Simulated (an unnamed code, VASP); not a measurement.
# Timings for Ta9Ru: r²SCAN

The system is a slab of composition Ta9Ru. A relaxation of the atoms at the r²SCAN level (10 atoms, 12×8×1 k mesh) finished in 5.2 min in the unnamed code, on 8 threads of an Intel Xeon at 2.5 GHz (Skylake/Cascade Lake).

Starting cell: 10 atoms, edges of 3.305, 4.674 and 21.348 Å, angles of 90°. Relaxation of the atoms, computed with the unnamed code. Further output: fields on a grid. Settings: plane waves to 500 eV with PAW (an earlier set); a 12×8×1 k mesh; no spin polarisation. r²SCAN took 5.2 min on 8 threads of an Intel Xeon at 2.5 GHz (Skylake/Cascade Lake). Result: no gap.

Another structure of this composition: 10 atoms, edges of 3.319, 4.694 and 21.387 Å, angles of 90°. Single point with forces and stress, run with VASP 6.6.1. Settings: plane waves to 400 eV with PAW (Ru_pv, Ta_pv); a 10×8×1 k mesh; no spin polarisation; PBE. Result: no gap, largest force 0.008 eV/Å.

The r²SCAN run was launched with `dft run input.yaml --threads 8 --pin off --max-ram 22528MiB --backend cpu --events-out ev --progress --plain --runs-dir out`.

Times are wall-clock times, each measured once on a host shared with other jobs, which makes it rough. The times of the unnamed code are those of a development build of December 2026. The results hold for the settings shown, and need not be converged.
